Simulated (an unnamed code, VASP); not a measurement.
# How long does r²SCAN take for SrTiTe3?

The system is a crystal of composition SrTiTe3. A relaxation of cell and atoms at the r²SCAN+rVV10 level (10 atoms, 6×6×6 k mesh) needed 3.0 min in the unnamed code, on 4 threads of an Arm Neoverse V1.

Starting cell: 10 atoms, space group I4/mcm, edges of 7.679 Å, angles of 124.7°, 124.7° and 82.1°, 29.45 Å³ per atom. Relaxation of cell and atoms, computed with the unnamed code. Settings: plane waves to 500 eV with PAW; a 6×6×6 k mesh; no spin polarisation. r²SCAN+rVV10 took 3.0 min on 4 threads of an Arm Neoverse V1. Result: relaxed volume 30.30 Å³/atom, no gap.

The cell is the same as at the start above. Single point with forces, stress and fields on a grid, run with VASP 6.6.1. Settings: plane waves to 500 eV with PAW (Sr_sv, Te, Ti_sv); a 4×4×4 k mesh; no spin polarisation; PBEsol. Result: no gap, pressure 0.1 GPa, largest force 0.006 eV/Å.

The r²SCAN+rVV10 run was launched with `dft run input.yaml --threads 4 --pin off --max-ram 4608MiB --backend cpu --events-out ev --progress --plain --runs-dir out`.

Times are wall-clock times, each measured once on a host shared with other jobs, which makes it rough. The unnamed code was a development build of December 2026, and later builds may differ in speed. The results hold for the settings shown, and need not be converged.
